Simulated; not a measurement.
# SnNH3S2 at 9 levels of theory: results, times and hardware

SnNH3S2 (SMILES [NH2][SnH]1[S][S]1) has 7 atoms, and is taken here as neutral and with spin multiplicity 3, which need not be its ground state. A run at the CCSD(T)/def2-SVP level (91 basis functions) finished in 2.9 min, on 1 thread of an Arm Neoverse V1.

Neighbour distances include: Sn–S 2.36 to 2.38 Å, Sn–N 2.00 Å, S–S 2.18 Å, Sn–H 1.69 Å. Single points, computed with an electronic-structure code. Settings: def2-SVP (91 functions); unrestricted; core potential. Each one ran with 1 thread of an Arm Neoverse V1.

| Method | Energy (hartree) | Correlation energy (hartree) | Wall time | Notes |
| --- | --- | --- | --- | --- |
| BLYP | −1066.77653 | – | 46 s |  |
| PBE | −1066.45310 | – | 24 s |  |
| r²SCAN | −1066.86178 | – | 50 s |  |
| HF | −1064.21486 | – | 20 s |  |
| B3LYP | −1066.95854 | – | 32 s |  |
| PBE0 | −1066.52606 | – | 33 s |  |
| ωB97M-V | −1066.73781 | – | 2.6 min |  |
| MP2 | −1064.74091 | −0.52606 | 21 s | 15 frozen orbitals |
| CCSD(T) | −1064.80307 | −0.58821 | 2.9 min | 15 frozen orbitals |

No ratio to PBE is drawn for the higher levels, because of different settings or searches for a lower state. MP2 gives 89 % of the correlation energy of CCSD(T).

The CCSD(T) run was launched with `dft run run.yaml --threads 1 --pin off --max-ram 2610MiB --events-out events.jsonl --progress --plain --runs-dir runs`.

Times are wall-clock times, each measured once on a host shared with other jobs, which makes it rough. The times of the program are those of a development build of December 2026. Unless noted, its times include a search for a lower state from other starts. The results hold for the settings shown, and need not be converged.
